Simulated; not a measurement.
# How long does CCSD(T) take for C4H11PSi?

C4H11PSi (SMILES P[SiH]1CCCC1) has 17 atoms, and is taken here as neutral and with spin multiplicity 1. A run at the CCSD(T)/def2-SVP level (147 basis functions) needed 21 s, on 4 threads of an Arm Neoverse V1. Every run below took under a minute.

Neighbour distances include: Si–P 2.27 Å, Si–C 1.90 to 1.91 Å, C–C 1.54 Å, P–H 1.43 Å. Single points, run with an electronic-structure code. Each run used 4 threads of an Arm Neoverse V1.
- MP2 (def2-TZVPP, 362 functions; 14 frozen orbitals): 9.9 s; energy −788.61019 hartree, correlation energy −0.97235 hartree
- CCSD(T) (def2-SVP, 147 functions; 14 frozen orbitals): 21 s; energy −788.14799 hartree, correlation energy −0.90006 hartree

No cost ratio is given, since the runs differ in settings.

Another geometry was used too. Neighbour distances include: Si–P 2.25 Å, Si–C 1.91 Å, C–C 1.53 Å, P–H 1.38 Å. Single point, computed with an electronic-structure code. Settings: def2-SVP (147 functions); no search from other starts. r²SCAN-D4 took 2.0 s on 4 threads of an Arm Neoverse V1. Result: energy −789.44212 hartree.

The CCSD(T)/def2-SVP run was launched with `dft run input.yaml --threads 4 --pin off --max-ram 7830MiB --events-out events.jsonl --progress --plain --runs-dir runs`.

Times are wall-clock times, each measured once on a host shared with other jobs, which makes it rough. The times of the program are those of a development build of December 2026. Unless noted, its times include a search for a lower state from other starts. Results belong to these settings; their convergence is not shown here.
